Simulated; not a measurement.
# What r²SCAN and CCSD(T) cost for C4H5FOSi

C4H5FOSi (SMILES Fc1cocc1[SiH3]) has 12 atoms, and is taken here as neutral and with spin multiplicity 1. A run at the CCSD(T)/def2-SVP level (127 basis functions) took 33 s, on 2 threads of an Arm Neoverse V2. Every run below took under a minute.

Neighbour distances include: Si–C 1.86 Å, C–F 1.33 Å, C–O 1.35 to 1.36 Å, C–C 1.37 to 1.43 Å. Single points, run with an electronic-structure code. Hardware for each run: 2 threads of an Arm Neoverse V2.
- MP2 (def2-TZVPP, 298 functions; 11 frozen orbitals): 14 s; energy −618.94049 hartree, correlation energy −1.22772 hartree
- CCSD(T) (def2-SVP, 127 functions; 11 frozen orbitals): 33 s; energy −618.28404 hartree, correlation energy −1.05944 hartree

No ratio is drawn from the two times, since the runs differ in settings.

Another geometry was used too. Neighbour distances include: Si–C 1.88 Å, C–F 1.34 Å, C–O 1.34 to 1.35 Å, C–C 1.36 to 1.42 Å. Single point, run with an electronic-structure code. Settings: def2-SVP (127 functions); no search from other starts. r²SCAN-D4 took 3.3 s on 2 threads of an Arm Neoverse V2. Result: energy −619.41654 hartree, HOMO–LUMO gap 5.12 eV.

The CCSD(T)/def2-SVP run was launched with `dft run input.yaml --threads 2 --pin off --max-ram 5220MiB --events-out events.jsonl --progress --plain --runs-dir runs`.

Times are wall-clock times, each measured once on a host shared with other jobs, which makes it rough. The program was a development build of December 2026, and later builds may differ in speed. Unless noted, its times include a search for a lower state from other starts. The results hold for the settings shown, and need not be converged.
